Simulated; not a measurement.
# Timings for Cu6Al: PBE, RPA@PBE and more

Cu6Al has 7 atoms, and is taken here with a charge of −1 and with spin multiplicity 1. A run at the RPA@PBE/def2-SVPD level (228 basis functions) took 21 s, on 4 threads of an Intel Xeon Platinum 8259CL (Cascade Lake), building on an earlier run.

Neighbour distances: Cu–Cu 2.41 to 2.43 Å, Cu–Al 2.53 to 2.54 Å. Single points, run with an electronic-structure code. Settings: no search from other starts; started from an earlier run. Each one ran with 4 threads of an Intel Xeon Platinum 8259CL (Cascade Lake).

| Method | Basis | Energy (hartree) | Correlation energy (hartree) | HOMO–LUMO gap (eV) | Wall time | Notes |
| --- | --- | --- | --- | --- | --- | --- |
| LDA | def2-TZVPD (331 functions) | −10068.33022 | – | 0.88 | 10 s |  |
| PBE-D4 | def2-TZVPD (331 functions) | −10084.29688 | – | 0.89 | 18 s | also forces |
| r²SCAN-D4 | def2-TZVPD (331 functions) | −10085.74479 | – | 0.97 | 30 s |  |
| PBE0-D4 | def2-TZVPD (331 functions) | −10084.22584 | – | 2.02 | 49 s |  |
| r²SCANh-D4 | def2-TZVPD (331 functions) | −10085.58654 | – | 1.43 | 54 s |  |
| B2PLYP | def2-TZVPD (331 functions) | −10083.87326 | – | – | 59 s | 59 frozen orbitals |
| MP2 | def2-SVPD (228 functions) | −10076.24378 | −2.16323 | – | 34 s | 59 frozen orbitals |
| RPA@PBE | def2-SVPD (228 functions) | −10076.57500 | −2.75205 | – | 21 s | 59 frozen orbitals |

No ratio to PBE-D4/def2-TZVPD is drawn for the higher levels, since the runs differ in settings.

The RPA@PBE/def2-SVPD run was launched with `dft run in.yaml --threads 4 --pin off --events-out ev --progress --plain --max-ram 4787MiB`.

Times are wall-clock times, each measured once on a host shared with other jobs, which makes it rough. The times of the program are those of a development build of December 2026. Results belong to these settings; their convergence is not shown here.
